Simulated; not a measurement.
# How long does CCSD(T) take for C3H6FGa?

C3H6FGa (SMILES C=[CH][Ga]([CH3])[F]) has 11 atoms, and is taken here as neutral and with spin multiplicity 1. A run at the CCSD(T)/def2-TZVPP level (256 basis functions) needed 4.1 min, on 4 threads of an Arm Neoverse V2. Every run below took under five minutes.

Neighbour distances: Ga–F 1.77 Å, Ga–C 1.94 to 1.95 Å, C–C 1.33 Å, C–H 1.09 Å. Single points, computed with an electronic-structure code. Each run used 4 threads of an Arm Neoverse V2.

| Method | Basis | Energy (hartree) | Correlation energy (hartree) | HOMO–LUMO gap (eV) | Dipole (D) | Wall time | Notes |
| --- | --- | --- | --- | --- | --- | --- | --- |
| BLYP-D4 | def2-TZVPP (256 functions) | −2142.76329 | – | 4.53 | – | 2.0 s |  |
| revPBE-D4 | def2-TZVPP (256 functions) | −2142.55548 | – | 4.60 | – | 2.0 s |  |
| B97M-V | def2-TZVPP (256 functions) | −2142.34113 | – | 5.05 | – | 8.5 s |  |
| r²SCAN-D4 | def2-TZVPP (256 functions) | −2142.62089 | – | 5.01 | 2.54 | 4.8 s | also forces |
| HF | cc-pVTZ (247 functions) | −2139.93214 | – | – | 2.75 | 2.9 s | no search from other starts; also forces |
| HSE06-D4 | def2-TZVPP (256 functions) | −2142.24057 | – | 5.96 | – | 3.5 s |  |
| PBE0-D4 | def2-TZVPP (256 functions) | −2142.25285 | – | 6.73 | – | 3.3 s |  |
| r²SCANh-D4 | def2-TZVPP (256 functions) | −2142.59954 | – | 5.82 | – | 6.0 s |  |
| B2PLYP | def2-TZVPP (256 functions) | −2142.21887 | – | – | – | 6.0 s | 13 frozen orbitals |
| MP2 | def2-QZVPP (497 functions) | −2141.23759 | −1.28210 | – | – | 26 s | 13 frozen orbitals |
| RPA@PBE | def2-TZVPP (256 functions) | −2141.38803 | −1.55430 | – | – | 6.5 s | 13 frozen orbitals |
| CCSD(T) | def2-TZVPP (256 functions) | −2140.94920 | −1.04398 | – | – | 4.1 min | 13 frozen orbitals |

On like hardware and at like settings, B2PLYP/def2-TZVPP took about 2.9 times as long as BLYP-D4/def2-TZVPP, RPA@PBE/def2-TZVPP about 3.2 times and CCSD(T)/def2-TZVPP about 120 times. No ratio to BLYP-D4/def2-TZVPP is drawn for r²SCAN-D4/def2-TZVPP or MP2/def2-QZVPP, since the runs differ in settings.

The CCSD(T)/def2-TZVPP run was launched with `dft run in.yaml --threads 4 --pin off --events-out ev --progress --plain --max-ram 10444MiB`.

Times are wall-clock times, each measured once on a shared host, where other jobs can slow it. The program was a development build of December 2026, and later builds may differ in speed. Unless noted, its times include a search for a lower state from other starts. Results belong to these settings; their convergence is not shown here.
